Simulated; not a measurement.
What r²SCAN and HSE06 cost for BeGa46N48

The system is a supercell of composition BeGa46N48 with a charge of −4 per cell. A run at the HSE06 level (95 atoms, 1×1×1 shifted k mesh) finished in 21 s, on one NVIDIA H100 GPU and 4 threads of an AMD EPYC 7R13 (Zen 3).

Cell: 95 atoms, edges of 11.150, 11.150 and 10.487 Å, angles of 90°, 90° and 120°, 11.88 Å³ per atom. Single points with forces, run with an electronic-structure code. Settings: a 1×1×1 shifted k mesh; no spin polarisation. Each run used one NVIDIA H100 GPU and 4 threads of an AMD EPYC 7R13 (Zen 3).

Method  Basis                         Gap (eV)  Largest force (eV/Å)  Wall time
r²SCAN  PAW (an earlier set), 500 eV  2.46      0.303                 4.7 s
HSE06   PAW (an earlier set), 420 eV  3.32      0.370                 21 s

No cost ratio is given, since the runs differ in settings.

Times are wall-clock times, each measured once on a shared host, where other jobs can slow it. Other jobs may have used the GPU too. The times of the program are those of a development build of December 2026. Gaps lie between the cell's highest filled and lowest empty level on the k mesh. The results hold for the settings shown, and need not be converged.
